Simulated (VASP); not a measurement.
# Cd4S3: results and run times by method

The system is a crystal of composition Cd4S3. A run at the r²SCAN level (7 atoms, 12×12×4 k mesh) needed 22 min in VASP, with 1 MPI rank on an Intel Xeon (Emerald Rapids).

Cell: 7 atoms, space group P3m1, edges of 4.099, 4.099 and 12.719 Å, angles of 90°, 90° and 120°, 26.44 Å³ per atom. Single points with forces and stress, run with VASP 6.6.1. Settings: a 12×12×4 k mesh; no spin polarisation.
- PBE (plane waves to 520 eV with PAW (Cd, S); also fields on a grid): 4.0 min with 1 MPI rank on an Intel Xeon 6975P-C (Granite Rapids); gap 0.06 eV, pressure 0.3 GPa, largest force 0.018 eV/Å
- r²SCAN (plane waves to 550 eV with PAW (Cd, S)): 22 min with 1 MPI rank on an Intel Xeon (Emerald Rapids); gap 0.20 eV, pressure −1.3 GPa, largest force 0.060 eV/Å

No cost ratio is given, since the runs differ in hardware and settings. The time of r²SCAN includes a first step with PBE, which took 6.2 min.

Each step of the r²SCAN run was launched with `mpirun -np 1 vasp_std > vasp.out`.

Each time is the wall time of a single run on a shared host, where other jobs can slow it. Gaps are read on the k mesh, which can miss the band edges. Results belong to these settings; their convergence is not shown here.
